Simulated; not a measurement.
What PBE and CCSD(T) cost for C2H3OS

C2H3OS has 7 atoms, and is taken here with a charge of −1 and with spin multiplicity 1. A run at the CCSD(T)/def2-TZVPPD level (216 basis functions) needed 76 s, on 2 threads of an Arm Neoverse V2. Every run below took under five minutes.

Neighbour distances include: C–S 1.81 Å, C–O 1.40 Å, C–C 1.32 Å, S–H 1.35 Å. Single points, computed with an electronic-structure code. Settings: def2-TZVPPD (216 functions). Each one ran with 2 threads of an Arm Neoverse V2.

Method     Energy (hartree)  Correlation energy (hartree)  HOMO–LUMO gap (eV)  Wall time  Notes
PBE-D4     −551.11624        –                             –                   1.9 s
r²SCAN-D4  −551.34569        –                             –                   4.1 s
B3LYP-D4   −551.48638        –                             –                   3.4 s
PBE0-D4    −551.14388        –                             3.56                2.6 s
ωB97M-V    −551.37828        –                             –                   10 s
CCSD(T)    −550.68459        −0.82424                      –                   76 s       8 frozen orbitals

With matching settings and hardware, r²SCAN-D4 took about 2.1 times as long as PBE-D4, ωB97M-V about 5.1 times and CCSD(T) about 39 times.

The CCSD(T) run was launched with:
    dft run in.yaml --threads 2 --pin off --events-out ev --progress --plain --max-ram 4352MiB

Each time is the wall time of a single run on a shared host, where other jobs can slow it. The times of the program are those of a development build of December 2026. Unless noted, its times include a search for a lower state from other starts. The results hold for the settings shown, and need not be converged.
